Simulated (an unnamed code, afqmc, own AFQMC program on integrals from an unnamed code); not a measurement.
# What PBE and CCSD(T) cost for Si2H7

Si2H7 has 9 atoms, and is taken here as neutral and with spin multiplicity 2. A run at the CCSD(T)/def2-QZVPP level (350 basis functions) needed 27 s in the unnamed code, on one NVIDIA H100 GPU and 1 thread of an AMD EPYC 7R13 (Zen 3).

Neighbour distances: Si–H 1.48 to 1.49 Å. No bond of normal length joins SiH4 and SiH3, which come within 1.81 Å. The geometry need not be a minimum. Single points, run with the unnamed code.

| Method | Basis | Energy (hartree) | Correlation energy (hartree) | Wall time | Hardware | Notes |
| --- | --- | --- | --- | --- | --- | --- |
| PBE | cc-pVDZ (71 functions) | −582.75301 | – | 1.7 s | 1 thread, AMD EPYC 7R13 (Zen 3) | unrestricted |
| B97M-V | cc-pVDZ (71 functions) | −582.92269 | – | 7.5 s | 1 thread, AMD EPYC 7R13 (Zen 3) | unrestricted |
| r²SCAN | cc-pVDZ (71 functions) | −583.01476 | – | 3.4 s | 1 thread, AMD EPYC 7R13 (Zen 3) | unrestricted |
| HF | cc-pVDZ (71 functions) | −581.82572 | – | 0.54 s | 1 thread, AMD EPYC 7R13 (Zen 3) | unrestricted |
| HSE06 | cc-pVDZ (71 functions) | −582.80690 | – | 2.3 s | 1 thread, AMD EPYC 7R13 (Zen 3) | unrestricted |
| PBE0 | cc-pVDZ (71 functions) | −582.82104 | – | 2.0 s | 1 thread, AMD EPYC 7R13 (Zen 3) | unrestricted |
| ωB97M-V | cc-pVDZ (71 functions) | −582.99125 | – | 8.5 s | 1 thread, AMD EPYC 7R13 (Zen 3) | unrestricted |
| B2PLYP | cc-pVDZ (71 functions) | −582.80018 | – | 2.2 s | 1 thread, AMD EPYC 7R13 (Zen 3) | 10 frozen orbitals; unrestricted |
| RPA@PBE | cc-pVDZ (71 functions) | −582.28506 | −0.48598 | 2.0 s | 1 thread, AMD EPYC 7R13 (Zen 3) | 10 frozen orbitals; unrestricted |
| SC-NEVPT2(9,9) | cc-pVDZ (71 functions) | −582.05157 | – | 6.0 s | 1 × NVIDIA H100 + 2 threads, AMD EPYC 7R13 (Zen 3) | frozen core; restricted open-shell |
| CCSD(T) | cc-pVDZ (71 functions) | −582.11287 | −0.28715 | 3.0 s | 1 thread, AMD EPYC 7R13 (Zen 3) | 10 frozen orbitals; unrestricted |
| CCSD(T) | def2-QZVPP (350 functions) | −582.22869 | −0.35708 | 27 s | 1 × NVIDIA H100 + 1 thread, AMD EPYC 7R13 (Zen 3) | 10 frozen orbitals; unrestricted |
| CCSDT(Q) | cc-pVDZ (71 functions) | −582.11440 | −0.28868 | 9.0 s | 1 × NVIDIA H100 + 2 threads, AMD EPYC 7R13 (Zen 3) | 10 frozen orbitals; unrestricted |

No ratio to PBE/cc-pVDZ is drawn for the higher levels, because of different hardware or settings or searches for a lower state. CCSDT(Q)/cc-pVDZ lies 1.53 millihartree below CCSD(T)/cc-pVDZ.

The geometry is the same as above. Single point, run with afqmc (an in-house AFQMC program). Settings: cc-pVDZ (71 functions); unrestricted; 15 correlated electrons; integrals made beforehand. AFQMC/CISD (phaseless, with the CISD trial state; statistical error 0.10 millihartree). Result: energy −582.11426 hartree.

The CCSD(T)/def2-QZVPP run was launched with `dft run in.yaml --threads 1 --pin off --events-out ev --progress --plain --max-ram 16896MiB --backend cuda --devices 0, --max-vram 18GiB`.

Times are wall-clock times, each measured once on a shared host, where other jobs can slow it. Other jobs may have used the GPU too. The unnamed code was a development build of December 2026, and later builds may differ in speed. Unless noted, its times include a search for a lower state from other starts. The results hold for the settings shown, and need not be converged.
